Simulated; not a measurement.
# How long does CCSD(T) take for BSe?

BSe has 2 atoms, and is taken here as neutral and with spin multiplicity 4, which need not be its ground state. A run at the CCSD(T)/def2-QZVPP level (146 basis functions) needed 2.0 min, on 1 thread of an Arm Neoverse V2. Every run below took under five minutes.

Neighbour distances: B–Se 1.93 Å. Single points, computed with an electronic-structure code. Settings: def2-QZVPP (146 functions). Each run used 1 thread of an Arm Neoverse V2.

| Method | Energy (hartree) | Correlation energy (hartree) | Wall time | Notes |
| --- | --- | --- | --- | --- |
| BLYP | −2426.29781 | – | 9.5 s | unrestricted |
| PBE | −2425.86763 | – | 16 s | unrestricted |
| B97M-V | −2425.83360 | – | 43 s | unrestricted |
| r²SCAN | −2426.24485 | – | 31 s | unrestricted |
| HF | −2424.45002 | – | 11 s | unrestricted |
| B3LYP | −2426.30332 | – | 15 s | unrestricted |
| PBE0 | −2425.94778 | – | 9.5 s | unrestricted |
| ωB97M-V | −2426.11249 | – | 42 s | unrestricted |
| B2PLYP | −2425.82627 | – | 9.0 s | 15 frozen orbitals; unrestricted |
| CCSD(T) | −2424.66275 | −0.21922 | 2.0 min | 15 frozen orbitals; restricted open-shell |

No ratio to PBE is drawn for the higher levels, because of different settings or searches for a lower state.

The CCSD(T) run was launched with `dft run in.yaml --threads 1 --pin off --events-out ev --progress --plain --max-ram 2393MiB`.

Each time is the wall time of a single run on a shared host, where other jobs can slow it. The program was a development build of December 2026, and later builds may differ in speed. Unless noted, its times include a search for a lower state from other starts. The results hold for the settings shown, and need not be converged.
